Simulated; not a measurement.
# What PBE and PBE0 cost for Sn2H6

Sn2H6 has 8 atoms, and is taken here with a charge of +1 and with spin multiplicity 2. A run at the PBE0-D4/def2-TZVP level (136 basis functions) took 6.5 s, on 2 threads of an Arm Neoverse N1, building on an earlier run.

Neighbour distances: Sn–Sn 2.76 Å, Sn–H 1.71 Å. Single points, run with an electronic-structure code. Settings: def2-TZVP (136 functions); unrestricted; no search from other starts; core potential; started from an earlier run. Each run used 2 threads of an Arm Neoverse N1.

| Method | Energy (hartree) | Wall time |
| --- | --- | --- |
| PBE-D4 | −431.80457 | 5.0 s |
| r²SCAN-D4 | −431.97967 | 11 s |
| PBE0-D4 | −431.82866 | 6.5 s |

No ratio to PBE-D4 is drawn for r²SCAN-D4 or PBE0-D4, because of a start from an earlier run.

The PBE0-D4 run was launched with `dft run in.yaml --threads 2 --pin off --events-out ev --progress --plain --max-ram 4352MiB`.

Each time is the wall time of a single run on a shared host, where other jobs can slow it. The times of the program are those of a development build of December 2026. The results hold for the settings shown, and need not be converged.
